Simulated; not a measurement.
Timings for CH2F3In: r²SCAN and PBE0

CH2F3In (SMILES F[CH2][In]([F])[F]) has 7 atoms, and is taken here as neutral and with spin multiplicity 3, which need not be its ground state. A run at the PBE0/def2-TZVPD level (231 basis functions) finished in 12 s, on 1 thread of an AMD EPYC 9R45 (Zen 5). Every run below took under a minute.

Neighbour distances: In–F 1.96 to 1.97 Å, In–C 2.19 Å, C–F 1.37 Å, C–H 1.10 Å. Single point, computed with an electronic-structure code. Settings: def2-TZVPD (231 functions); unrestricted; core potential. PBE0 took 12 s on 1 thread of an AMD EPYC 9R45 (Zen 5). Result: energy −528.66941 hartree.

Another geometry was used too. Neighbour distances: In–F 1.98 to 1.99 Å, In–C 2.29 Å, C–F 1.34 Å, C–H 1.09 Å. Single point, run with an electronic-structure code. Settings: def2-SVP (92 functions); unrestricted; no search from other starts; core potential. r²SCAN-D4 took 2.2 s on 1 thread of an AMD EPYC 9R45 (Zen 5). Result: energy −528.51240 hartree.

The PBE0/def2-TZVPD run was launched with:
    dft run input.yaml --threads 1 --pin off --max-ram 2610MiB --events-out events.jsonl --progress --plain --runs-dir runs

Times are wall-clock times, each measured once on a host shared with other jobs, which makes it rough. The times of the program are those of a development build of December 2026. Unless noted, its times include a search for a lower state from other starts. Results belong to these settings; their convergence is not shown here.
